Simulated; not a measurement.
How long does CCSD(T) take for C6H5N?

C6H5N (SMILES N#CC1=CC=CC1) has 12 atoms, and is taken here as neutral and with spin multiplicity 1. A run at the CCSD(T)/def2-SVP level (123 basis functions) needed 41 s, on 2 threads of an Intel Xeon at 2.5 GHz (Skylake/Cascade Lake). Every run below took under five minutes.

Neighbour distances at the start: C–N 1.18 Å, C–C 1.37 to 1.51 Å, C–H 1.10 to 1.11 Å. Geometry optimisations, computed with an electronic-structure code.

Method     Basis                       Energy (hartree)  Dipole (D)  Wall time  Hardware
PBE-D4     def2-SVP (123 functions)    −285.79314        4.33        16 s       4 threads, Arm Neoverse N1
r²SCAN-D4  def2-TZVPP (287 functions)  −286.29153        4.72        51 s       4 threads, Intel Xeon Platinum 8488C (Sapphire Rapids)
HF         6-31G* (115 functions)      −284.53151        4.79        16 s       4 threads, Arm Neoverse N1
B3LYP-D4   def2-TZVPP (287 functions)  −286.47908        4.66        53 s       4 threads, Intel Xeon Platinum 8488C (Sapphire Rapids)
PBE0-D4    def2-TZVPP (287 functions)  −286.12047        4.66        2.0 min    4 threads, Intel Xeon at 2.5 GHz (Skylake/Cascade Lake)

No ratio to PBE-D4/def2-SVP is drawn for r²SCAN-D4/def2-TZVPP, B3LYP-D4/def2-TZVPP or PBE0-D4/def2-TZVPP, since the runs differ in hardware and settings.

Another geometry was used too. Neighbour distances: C–N 1.17 Å, C–C 1.36 to 1.51 Å, C–H 1.09 to 1.11 Å. Single points, run with an electronic-structure code. Each one ran with 2 threads of an Intel Xeon at 2.5 GHz (Skylake/Cascade Lake).

Method   Basis                       Energy (hartree)  Correlation energy (hartree)  Wall time  Notes
MP2      def2-TZVPP (287 functions)  −285.75703        −1.12949                      29 s       7 frozen orbitals
CCSD(T)  def2-SVP (123 functions)    −285.32686        −1.01593                      41 s       7 frozen orbitals

No ratio is drawn from the two times, since the runs differ in settings.

The CCSD(T)/def2-SVP run was launched with:
    dft run input.yaml --threads 2 --pin off --max-ram 5220MiB --events-out events.jsonl --progress --plain --runs-dir runs

Times are wall-clock times, each measured once on a shared host, where other jobs can slow it. The times of the program are those of a development build of December 2026. Unless noted, its times include a search for a lower state from other starts. The results hold for the settings shown, and need not be converged.
